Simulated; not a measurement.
How long does CCSD(T) take for PdN2H8?

PdN2H8 has 11 atoms, and is taken here as neutral and with spin multiplicity 3, which need not be its ground state. A run at the CCSD(T)/def2-TZVP level (150 basis functions) took 3.2 min, on 4 threads of an Arm Neoverse V1, building on an earlier run. Every run below took under five minutes.

Neighbour distances: Pd–N 2.24 Å, Pd–H 1.67 Å, N–H 1.03 Å. Single points, run with an electronic-structure code. Settings: def2-TZVP (150 functions); unrestricted; no search from other starts; core potential; started from an earlier run. Hardware for each run: 4 threads of an Arm Neoverse V1.

Method      Energy (hartree)  Correlation energy (hartree)  Wall time  Notes
PBE-D4      −242.10589        –                             2.1 s
revPBE-D4   −242.27150        –                             2.1 s
B97M-V      −242.19058        –                             9.0 s
r²SCAN-D4   −242.20707        –                             4.4 s
B3LYP-D4    −242.28707        –                             2.6 s
PBE0-D4     −242.07727        –                             2.7 s
r²SCANh-D4  −242.17844        –                             4.8 s
RPA@PBE     −241.97879        −1.47304                      4.0 s      2 frozen orbitals
CCSD(T)     −241.58050        −1.01187                      3.2 min    2 frozen orbitals

No ratio to PBE-D4 is drawn for the higher levels, because of different settings or a start from an earlier run.

The CCSD(T) run was launched with:
    dft run in.yaml --threads 4 --pin off --events-out ev --progress --plain --max-ram 3916MiB

Times are wall-clock times, each measured once on a host shared with other jobs, which makes it rough. The times of the program are those of a development build of December 2026. The results hold for the settings shown, and need not be converged.
